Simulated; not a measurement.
# What PBE and PBE0 cost for C3H10SSn

C3H10SSn has 15 atoms, and is taken here as neutral and with spin multiplicity 3, which need not be its ground state. A run at the PBE0-D4/def2-TZVP level (240 basis functions) needed 24 s, on 2 threads of an AMD EPYC 7R13 (Zen 3). Every run below took under a minute.

Neighbour distances: Sn–S 2.47 Å, Sn–C 2.17 Å, S–H 1.36 Å, C–H 1.11 Å. Single points, computed with an electronic-structure code. Settings: def2-TZVP (240 functions); unrestricted; no search from other starts; core potential. Each one ran with 2 threads of an AMD EPYC 7R13 (Zen 3).
- PBE-D4 (started from an earlier run): 10 s; energy −732.40388 hartree
- r²SCAN-D4 (started from an earlier run): 21 s; energy −732.71638 hartree
- PBE0-D4: 24 s; energy −732.45820 hartree

No ratio to PBE-D4 is drawn for r²SCAN-D4 or PBE0-D4, because of different settings or a start from an earlier run.

The PBE0-D4 run was launched with `dft run in.yaml --threads 2 --pin off --events-out ev --progress --plain --max-ram 32768MiB --backend cpu`.

Each time is the wall time of a single run on a host shared with other jobs, which makes it rough. The program was a development build of December 2026, and later builds may differ in speed. Results belong to these settings; their convergence is not shown here.
